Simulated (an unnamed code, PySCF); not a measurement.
# The cost of calculations on C5H7O

C5H7O (SMILES C=CCCC#[O+]) has 13 atoms, and is taken here with a charge of +1 and with spin multiplicity 1. A run at the CCSD(T)/def2-SVP level (119 basis functions) needed 13 s in the unnamed code, on 2 threads of an Intel Xeon.

Neighbour distances: C–O 1.12 Å, C–C 1.33 to 1.56 Å, C–H 1.09 to 1.11 Å. Single points, computed with the unnamed code. Each run used 2 threads of an Intel Xeon.

| Method | Basis | Energy (hartree) | Correlation energy (hartree) | Wall time | Notes |
| --- | --- | --- | --- | --- | --- |
| MP2 | def2-TZVPP (284 functions) | −269.10782 | −1.01782 | 10 s | 6 frozen orbitals |
| CCSD(T) | def2-SVP (119 functions) | −268.69910 | −0.91921 | 13 s | 6 frozen orbitals |

No cost ratio is given, since the runs differ in settings.

Another geometry was used too. Neighbour distances: C–O 1.12 Å, C–C 1.32 to 1.59 Å, C–H 1.08 to 1.10 Å. TDDFT calculation with polarisability, run with PySCF 2.14.0 (with in-house routines). Settings: def2-SVPD (179 functions); density fitting; PBE0 (6 singlets and 2 triplets). Result: lowest singlet excitation 3.54 eV, HOMO–LUMO gap 4.50 eV.

Neighbour distances: C–O 1.12 Å, C–C 1.32 to 1.59 Å, C–H 1.08 to 1.10 Å. Single point, run with the unnamed code. Settings: def2-SVP (119 functions); no search from other starts. r²SCAN-D4 took 3.0 s on 2 threads of an Intel Xeon. Result: energy −269.27714 hartree.

The CCSD(T)/def2-SVP run was launched with `dft run input.yaml --threads 2 --pin off --max-ram 4350MiB --events-out events.jsonl --progress --plain --runs-dir runs`.

Each time is the wall time of a single run on a host shared with other jobs, which makes it rough. The times of the unnamed code are those of a development build of December 2026. Unless noted, its times include a search for a lower state from other starts. The results hold for the settings shown, and need not be converged.
